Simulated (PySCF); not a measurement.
# C6H8O2: results and run times by method

C6H8O2 (SMILES C#CC(=O)OC(C)C) has 16 atoms, and is taken here as neutral and with spin multiplicity 1. A TDDFT calculation at the PBE0/def2-SVPD level (230 basis functions) needed 30 s in PySCF, on 1 thread of an Arm Neoverse V2. Every run below took under five minutes.

Neighbour distances: C–O 1.20 to 1.44 Å, C–C 1.20 to 1.53 Å, C–H 1.05 to 1.10 Å. TDDFT calculations with polarisability, computed with PySCF 2.14.0 (with in-house routines). Settings: def2-SVPD (230 functions); density fitting.
- CAM-B3LYP (3 singlets and 5 triplets; Tamm–Dancoff): 76 s on 1 thread of an Arm Neoverse N1; lowest singlet excitation 5.08 eV, HOMO–LUMO gap 9.53 eV
- PBE0 (6 singlets and 2 triplets): 30 s on 1 thread of an Arm Neoverse V2; lowest singlet excitation 4.94 eV, HOMO–LUMO gap 6.94 eV
- X3LYP (3 singlets): 25 s on 1 thread of an Arm Neoverse V2; lowest singlet excitation 4.87 eV, HOMO–LUMO gap 6.61 eV

No ratio to CAM-B3LYP is drawn for PBE0 or X3LYP, since the runs differ in hardware and settings.

Times are wall-clock times, each measured once on a shared host, where other jobs can slow it. The results hold for the settings shown, and need not be converged.
